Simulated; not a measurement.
# How long does CCSDT(Q) take for Ge2P?

Ge2P has 3 atoms, and is taken here with a charge of +1 and with spin multiplicity 1. A run at the CCSDT(Q)/cc-pVTZ level (120 basis functions) needed 17 s, on one NVIDIA H100 GPU and 2 threads of an AMD EPYC 7R13 (Zen 3). Every run below took under a minute.

Neighbour distances: Ge–P 2.17 Å. Single points, computed with an electronic-structure code.

| Method | Basis | Energy (hartree) | Correlation energy (hartree) | HOMO–LUMO gap (eV) | Wall time | Hardware | Notes |
| --- | --- | --- | --- | --- | --- | --- | --- |
| PBE | cc-pVDZ (72 functions) | −4494.25322 | – | 2.45 | 3.0 s | 1 thread, Intel Xeon at 2.8 GHz |  |
| revPBE | cc-pVDZ (72 functions) | −4494.65576 | – | – | 3.1 s | 1 thread, Intel Xeon at 2.8 GHz |  |
| r²SCAN | cc-pVDZ (72 functions) | −4494.96909 | – | – | 6.5 s | 1 thread, Intel Xeon at 2.8 GHz | also forces |
| HF | cc-pVDZ (72 functions) | −4491.15298 | – | – | 12 s | 1 thread, Intel Xeon at 2.8 GHz | unrestricted |
| B3LYP | cc-pVDZ (72 functions) | −4495.13641 | – | – | 4.5 s | 1 thread, Intel Xeon at 2.8 GHz |  |
| HSE06 | cc-pVDZ (72 functions) | −4494.36696 | – | – | 5.5 s | 1 thread, Intel Xeon at 2.8 GHz |  |
| ωB97M-V | cc-pVDZ (72 functions) | −4494.78026 | – | 7.58 | 16 s | 1 thread, Intel Xeon at 2.8 GHz | also forces |
| B2PLYP | cc-pVDZ (72 functions) | −4494.07021 | – | – | 6.5 s | 1 thread, Intel Xeon at 2.8 GHz | 33 frozen orbitals |
| RPA@PBE | cc-pVDZ (72 functions) | −4491.53761 | −0.43388 | – | 6.5 s | 1 thread, Intel Xeon at 2.8 GHz | 33 frozen orbitals |
| CCSD(T) | cc-pVDZ (72 functions) | −4491.44091 | −0.28793 | – | 9.5 s | 1 thread, Intel Xeon at 2.8 GHz | 33 frozen orbitals; also forces |
| CCSD(T) | cc-pVTZ (120 functions) | −4491.65030 | −0.34401 | – | 16 s | 1 thread, AMD EPYC 7R13 (Zen 3) | 33 frozen orbitals; also forces |
| BCCD(T) | cc-pVDZ (72 functions) | −4491.44125 | −0.28827 | – | 4.7 s | 1 thread, Intel Xeon at 2.8 GHz | 33 frozen orbitals |
| CCSDT(Q) | cc-pVDZ (72 functions) | −4491.44467 | −0.29168 | – | 20 s | 1 thread, Intel Xeon at 2.8 GHz | 33 frozen orbitals |
| CCSDT(Q) | cc-pVTZ (120 functions) | −4491.65434 | −0.34805 | – | 17 s | 1 × NVIDIA H100 + 2 threads, AMD EPYC 7R13 (Zen 3) | 33 frozen orbitals |

At the same numerical settings on the same kind of machine, RPA@PBE/cc-pVDZ took about 2.2 times as long as PBE/cc-pVDZ, BCCD(T)/cc-pVDZ about 1.6 times and CCSDT(Q)/cc-pVDZ about 6.6 times. No ratio to PBE/cc-pVDZ is drawn for some of the others, since the runs differ in hardware or settings. CCSDT(Q)/cc-pVTZ lies 4.04 millihartree below CCSD(T)/cc-pVTZ.

The CCSDT(Q)/cc-pVTZ run was launched with `dft run in.yaml --threads 2 --pin off --events-out ev --progress --plain --max-ram 24576MiB --backend cuda --devices 0, --max-vram 18GiB`.

Times are wall-clock times, each measured once on a host shared with other jobs, which makes it rough. Other jobs may have used the GPU too. The program was a development build of December 2026, and later builds may differ in speed. Unless noted, its times include a search for a lower state from other starts. The results hold for the settings shown, and need not be converged.
